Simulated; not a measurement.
What PBE and MP2 cost for Ni3Si2

Ni3Si2 has 5 atoms, and is taken here with a charge of +1 and with spin multiplicity 2. A run at the MP2/def2-TZVP level (209 basis functions) finished in 47 s, on 4 threads of an Arm Neoverse V2, building on an earlier run. Every run below took under five minutes.

Neighbour distances: Ni–Ni 2.29 to 2.33 Å, Ni–Si 2.15 to 2.25 Å, Si–Si 2.38 Å. Single points, run with an electronic-structure code. Settings: unrestricted; no search from other starts. Each one ran with 4 threads of an Arm Neoverse V2.

Method     Basis                      Energy (hartree)  Correlation energy (hartree)  Wall time  Notes
LDA        def2-TZVP (209 functions)  −5093.66069       –                             5.0 s      started from an earlier run
PBE-D4     def2-TZVP (209 functions)  −5102.88429       –                             21 s       started from an earlier run; also forces
r²SCAN-D4  def2-TZVP (209 functions)  −5103.72930       –                             73 s       started from an earlier run
HF         STO-3G (72 functions)      −5041.45652       –                             8.0 s
B3LYP-D4   def2-TZVP (209 functions)  −5103.93094       –                             45 s       started from an earlier run
PBE0-D4    def2-TZVP (209 functions)  −5102.79559       –                             44 s       started from an earlier run
B2PLYP     def2-TZVP (209 functions)  −5102.85459       –                             1.9 min    25 frozen orbitals; started from an earlier run
MP2        def2-TZVP (209 functions)  −5100.17626       −2.20850                      47 s       25 frozen orbitals; started from an earlier run

No ratio to PBE-D4/def2-TZVP is drawn for the higher levels, since the runs differ in settings. ⟨S²⟩ of the unrestricted determinant reaches 6.56, against 0.75 for a pure spin state.

The MP2/def2-TZVP run was launched with:
    dft run in.yaml --threads 4 --pin off --events-out ev --progress --plain --max-ram 4787MiB

Times are wall-clock times, each measured once on a shared host, where other jobs can slow it. The program was a development build of December 2026, and later builds may differ in speed. The results hold for the settings shown, and need not be converged.
